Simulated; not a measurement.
# C4H6F2O: results and run times by method

C4H6F2O (SMILES FC1COCC1F) has 13 atoms, and is taken here as neutral and with spin multiplicity 1. A run at the CCSD(T)/def2-TZVPP level (301 basis functions) took 12 min, on 4 threads of an Intel Xeon Platinum 8259CL (Cascade Lake).

Neighbour distances: C–F 1.38 Å, C–O 1.42 Å, C–C 1.51 to 1.52 Å, C–H 1.09 to 1.10 Å. Single points, run with an electronic-structure code. Hardware for each run: 4 threads of an Intel Xeon Platinum 8259CL (Cascade Lake).

| Method | Basis | Energy (hartree) | Correlation energy (hartree) | HOMO–LUMO gap (eV) | Dipole (D) | Wall time | Notes |
| --- | --- | --- | --- | --- | --- | --- | --- |
| LDA | def2-TZVPP (301 functions) | −427.86582 | – | 6.02 | – | 1.8 s |  |
| BLYP-D4 | def2-TZVPP (301 functions) | −431.01818 | – | 6.23 | – | 2.9 s |  |
| B97M-V | def2-TZVPP (301 functions) | −431.01315 | – | 7.08 | – | 11 s |  |
| r²SCAN-D4 | def2-TZVPP (301 functions) | −430.89519 | – | 6.96 | 0.77 | 6.5 s | also forces |
| CAM-B3LYP-D4 | def2-TZVPP (301 functions) | −430.96146 | – | 11.35 | – | 4.9 s |  |
| HSE06-D4 | def2-TZVPP (301 functions) | −430.63693 | – | 8.17 | – | 4.5 s |  |
| PBE0-D4 | def2-TZVPP (301 functions) | −430.65788 | – | 8.96 | – | 4.2 s |  |
| B2PLYP | def2-TZVPP (301 functions) | −430.80676 | – | – | – | 8.5 s | 7 frozen orbitals |
| MP2 | def2-QZVPP (579 functions) | −430.38056 | −1.49904 | – | – | 39 s | 7 frozen orbitals |
| RPA@PBE | def2-TZVPP (301 functions) | −430.95221 | −2.16906 | – | – | 10 s | 7 frozen orbitals |
| CCSD(T) | def2-TZVPP (301 functions) | −430.33776 | −1.47494 | – | – | 12 min | 7 frozen orbitals |

On like hardware and at like settings, B2PLYP/def2-TZVPP took about 4.7 times as long as LDA/def2-TZVPP, RPA@PBE/def2-TZVPP about 5.6 times and CCSD(T)/def2-TZVPP about 390 times. No ratio to LDA/def2-TZVPP is drawn for r²SCAN-D4/def2-TZVPP or MP2/def2-QZVPP, since the runs differ in settings.

The CCSD(T)/def2-TZVPP run was launched with `dft run in.yaml --threads 4 --pin off --events-out ev --progress --plain --max-ram 11315MiB`.

Times are wall-clock times, each measured once on a shared host, where other jobs can slow it. The times of the program are those of a development build of December 2026. Unless noted, its times include a search for a lower state from other starts. Results belong to these settings; their convergence is not shown here.
